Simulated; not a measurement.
# C4H4BrClF2 at 3 levels of theory: results, times and hardware

C4H4BrClF2 (SMILES CC(F)=CC(F)(Cl)Br) has 12 atoms, and is taken here as neutral and with spin multiplicity 1. A run at the CCSD(T)/def2-SVP level (154 basis functions) took 77 s, on 4 threads of an Arm Neoverse V1. Every run below took under five minutes.

Neighbour distances include: C–Br 1.98 Å, C–Cl 1.79 Å, C–F 1.33 to 1.34 Å, C–C 1.34 to 1.48 Å. Single points, run with an electronic-structure code. Hardware for each run: 4 threads of an Arm Neoverse V1.

| Method | Basis | Energy (hartree) | Correlation energy (hartree) | Wall time | Notes |
| --- | --- | --- | --- | --- | --- |
| MP2 | def2-TZVPP (332 functions) | −3386.32319 | −1.61648 | 15 s | 20 frozen orbitals |
| CCSD(T) | def2-SVP (154 functions) | −3385.16425 | −1.35625 | 77 s | 20 frozen orbitals |

No cost ratio is given, since the runs differ in settings.

Another geometry was used too. Neighbour distances include: C–Br 2.01 Å, C–Cl 1.78 Å, C–F 1.34 to 1.35 Å, C–C 1.33 to 1.48 Å. Single point, computed with an electronic-structure code. Settings: def2-SVP (154 functions); no search from other starts. r²SCAN-D4 took 3.3 s on 4 threads of an Arm Neoverse V1. Result: energy −3387.91015 hartree.

The CCSD(T)/def2-SVP run was launched with `dft run input.yaml --threads 4 --pin off --max-ram 7830MiB --events-out events.jsonl --progress --plain --runs-dir runs`.

Times are wall-clock times, each measured once on a shared host, where other jobs can slow it. The times of the program are those of a development build of December 2026. Unless noted, its times include a search for a lower state from other starts. The results hold for the settings shown, and need not be converged.
